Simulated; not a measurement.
# Ta8O21: results and run times by method

The system is a supercell of composition Ta8O21. A run at the HSE06 level (29 atoms, 1×1×1 shifted k mesh) finished in 18 s, on 8 threads of an Intel Xeon 6975P-C (Granite Rapids), building on an earlier run.

Cell: 29 atoms, edges of 12.505, 6.727 and 13.272 Å, angles of 68.6°, 30.1° and 81.3°, 16.82 Å³ per atom. Single points with forces, run with an electronic-structure code. Settings: a 1×1×1 shifted k mesh; no spin polarisation.

| Method | Basis | Gap (eV) | Largest force (eV/Å) | Wall time | Hardware | Notes |
| --- | --- | --- | --- | --- | --- | --- |
| PBEsol | PAW (an earlier set), 550 eV | 3.21 | 0.017 | 3.3 s | 1 × NVIDIA H100 + 2 threads, AMD EPYC 7R13 (Zen 3) |  |
| r²SCAN | PAW (an earlier set), 500 eV | 3.75 | 0.137 | 9.1 s | 1 × NVIDIA H100 + 2 threads, AMD EPYC 7R13 (Zen 3) |  |
| HSE06 | PAW (an earlier set), 420 eV | 4.96 | 0.672 | 18 s | 8 threads, Intel Xeon 6975P-C (Granite Rapids) | started from an earlier run; also populations and analysis of states |
| HSE06 | PAW (an earlier set), 420 eV | 4.96 | 0.672 | 14 s | 1 × NVIDIA H100 + 2 threads, AMD EPYC 7R13 (Zen 3) | started from an earlier run; also populations and analysis of states |

No ratio to PBEsol is drawn for r²SCAN, HSE06 (CPU) or HSE06 (GPU), since the runs differ in hardware or settings.

The HSE06 (CPU) run was launched with `dft run input.yaml --threads 8 --pin off --max-ram 19783MiB --backend cpu --events-out ev --progress --plain --runs-dir out`.

Each time is the wall time of a single run on a shared host, where other jobs can slow it. Other jobs may have used the GPU too. The program was a development build of December 2026, and later builds may differ in speed. Gaps lie between the cell's highest filled and lowest empty level on the k mesh. The 1×1×1 mesh is coarse, and a denser one would cost more. The results hold for the settings shown, and need not be converged.
